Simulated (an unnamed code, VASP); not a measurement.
# How long does r²SCAN take for Ba5Au?

The system is a crystal of composition Ba5Au. A relaxation of cell and atoms at the r²SCAN level (6 atoms, 6×6×6 k mesh) took 6.3 min in the unnamed code, on 1 thread of an Arm Neoverse V1.

Starting cell: 6 atoms, space group F-43m, edges of 6.829 Å, angles of 60°, 37.53 Å³ per atom. Relaxation of cell and atoms, run with the unnamed code. Settings: plane waves to 500 eV with PAW; a 6×6×6 k mesh; no spin polarisation. r²SCAN took 6.3 min on 1 thread of an Arm Neoverse V1. Result: relaxed volume 54.39 Å³/atom, no gap.

Another cell: 6 atoms, space group F-43m, edges of 7.347 Å, angles of 60°, 46.74 Å³ per atom. Single point with forces and stress, run with VASP 6.6.1. Settings: plane waves to 500 eV with PAW (Au, Ba_sv); a 6×6×6 k mesh; no spin polarisation; PBEsol. Result: no gap, pressure 0.4 GPa, largest force 0.042 eV/Å.

The r²SCAN run was launched with `dft run input.yaml --threads 1 --pin off --max-ram 2560MiB --backend cpu --events-out ev --progress --plain --runs-dir out`.

Each time is the wall time of a single run on a shared host, where other jobs can slow it. The unnamed code was a development build of December 2026, and later builds may differ in speed. The results hold for the settings shown, and need not be converged.
